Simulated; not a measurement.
# What PBE and RPA@PBE cost for ZrO3

ZrO3 has 4 atoms, and is taken here with a charge of +1 and with spin multiplicity 2. A run at the RPA@PBE/def2-SVP level (73 basis functions) needed 65 s, on 1 thread of an AMD EPYC 7R13 (Zen 3). Every run below took under five minutes.

Neighbour distances: Zr–O 1.88 Å. Single points, computed with an electronic-structure code. Settings: def2-SVP (73 functions); unrestricted; core potential. Each one ran with 1 thread of an AMD EPYC 7R13 (Zen 3).

| Method | Energy (hartree) | Correlation energy (hartree) | Wall time | Notes |
| --- | --- | --- | --- | --- |
| BLYP | −272.11455 | – | 48 s |  |
| PBE | −271.93819 | – | 64 s |  |
| r²SCAN | −272.05362 | – | 2.1 min | also forces |
| HF | −270.60138 | – | 14 s |  |
| B3LYP | −272.13871 | – | 69 s |  |
| PBE0 | −271.87370 | – | 52 s | also forces |
| ωB97M-V | −271.97037 | – | 82 s | also forces |
| B2PLYP | −271.77512 | – | 40 s | 7 frozen orbitals |
| RPA@PBE | −271.42056 | −1.05562 | 65 s | 7 frozen orbitals |

No ratio to PBE is drawn for the higher levels, because of different settings or searches for a lower state. ⟨S²⟩ of the unrestricted determinant reaches 1.78, against 0.75 for a pure spin state.

The RPA@PBE run was launched with `dft run in.yaml --threads 1 --pin off --events-out ev --progress --plain --max-ram 4096MiB --backend cpu`.

Times are wall-clock times, each measured once on a shared host, where other jobs can slow it. The times of the program are those of a development build of December 2026. Unless noted, its times include a search for a lower state from other starts. Results belong to these settings; their convergence is not shown here.
